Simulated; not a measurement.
C4H11NOSi at 3 levels of theory: results, times and hardware

C4H11NOSi (SMILES NC1COCC1[SiH3]) has 18 atoms, and is taken here as neutral and with spin multiplicity 1. A run at the CCSD(T)/def2-SVP level (157 basis functions) took 2.0 min, on 2 threads of an Intel Xeon at 2.5 GHz (Skylake/Cascade Lake). Every run below took under five minutes.

Neighbour distances include: Si–C 1.91 Å, C–O 1.42 to 1.43 Å, C–N 1.46 Å, C–C 1.54 to 1.56 Å. Single points, run with an electronic-structure code. Each run used 2 threads of an Intel Xeon at 2.5 GHz (Skylake/Cascade Lake).

Method   Basis                       Energy (hartree)  Correlation energy (hartree)  Wall time  Notes
MP2      def2-TZVPP (382 functions)  −577.47263        −1.26008                      48 s       11 frozen orbitals
CCSD(T)  def2-SVP (157 functions)    −576.91330        −1.12708                      2.0 min    11 frozen orbitals

No ratio is drawn from the two times, since the runs differ in settings.

Another geometry was used too. Neighbour distances include: Si–C 1.91 Å, C–O 1.41 Å, C–N 1.45 Å, C–C 1.52 to 1.54 Å. Single point, computed with an electronic-structure code. Settings: def2-SVP (157 functions); no search from other starts. r²SCAN-D4 took 7.8 s on 2 threads of an Intel Xeon at 2.5 GHz (Skylake/Cascade Lake). Result: energy −577.98713 hartree, HOMO–LUMO gap 6.88 eV.

The CCSD(T)/def2-SVP run was launched with:
    dft run input.yaml --threads 2 --pin off --max-ram 5220MiB --events-out events.jsonl --progress --plain --runs-dir runs

Each time is the wall time of a single run on a shared host, where other jobs can slow it. The times of the program are those of a development build of December 2026. Unless noted, its times include a search for a lower state from other starts. The results hold for the settings shown, and need not be converged.
